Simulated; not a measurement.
# The cost of calculations on Be8O8

Be8O8 has 16 atoms, and is taken here with a charge of −1 and with spin multiplicity 2. A run at the PBE0-D4/def2-TZVP level (400 basis functions) finished in 54 s, on 4 threads of an Arm Neoverse V1, building on an earlier run. Every run below took under a minute.

Neighbour distances: Be–O 1.51 to 1.86 Å, Be–Be 2.04 to 2.36 Å. Single points, computed with an electronic-structure code. Settings: def2-TZVP (400 functions); unrestricted; no search from other starts; started from an earlier run. Each one ran with 4 threads of an Arm Neoverse V1.

| Method | Energy (hartree) | Wall time |
| --- | --- | --- |
| PBE-D4 | −720.30752 | 23 s |
| PBE0-D4 | −720.33098 | 54 s |

No cost ratio is given, because of a start from an earlier run. The highest filled level lies above zero in at least one run, where the extra charge is then held only by the finite basis.

The PBE0-D4 run was launched with `dft run in.yaml --threads 4 --pin off --events-out ev --progress --plain --max-ram 6963MiB`.

Each time is the wall time of a single run on a host shared with other jobs, which makes it rough. The times of the program are those of a development build of December 2026. The results hold for the settings shown, and need not be converged.
